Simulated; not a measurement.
# Timings for C2H8N2O2W: PBE, PBE0 and more

C2H8N2O2W has 15 atoms, and is taken here with a charge of −1 and with spin multiplicity 2. A run at the PBE0-D4/def2-TZVPD level (343 basis functions) took 29 s, on 4 threads of an Arm Neoverse V2. Every run below took under a minute.

Neighbour distances include: W–O 1.90 Å, W–N 1.77 Å, C–O 1.40 Å, N–H 1.02 Å. Single points, computed with an electronic-structure code. Settings: def2-TZVPD (343 functions); unrestricted; no search from other starts; core potential. Each run used 4 threads of an Arm Neoverse V2.
- PBE-D4 (started from an earlier run): 16 s; energy −407.98948 hartree
- PBE0-D4: 29 s; energy −407.91995 hartree
- r²SCANh-D4 (started from an earlier run): 39 s; energy −408.12295 hartree

No ratio to PBE-D4 is drawn for PBE0-D4 or r²SCANh-D4, because of different settings or a start from an earlier run. The highest filled level lies above zero in at least one run, where the extra charge is then held only by the finite basis.

The PBE0-D4 run was launched with `dft run in.yaml --threads 4 --pin off --events-out ev --progress --plain --max-ram 8704MiB`.

Times are wall-clock times, each measured once on a host shared with other jobs, which makes it rough. The times of the program are those of a development build of December 2026. Results belong to these settings; their convergence is not shown here.
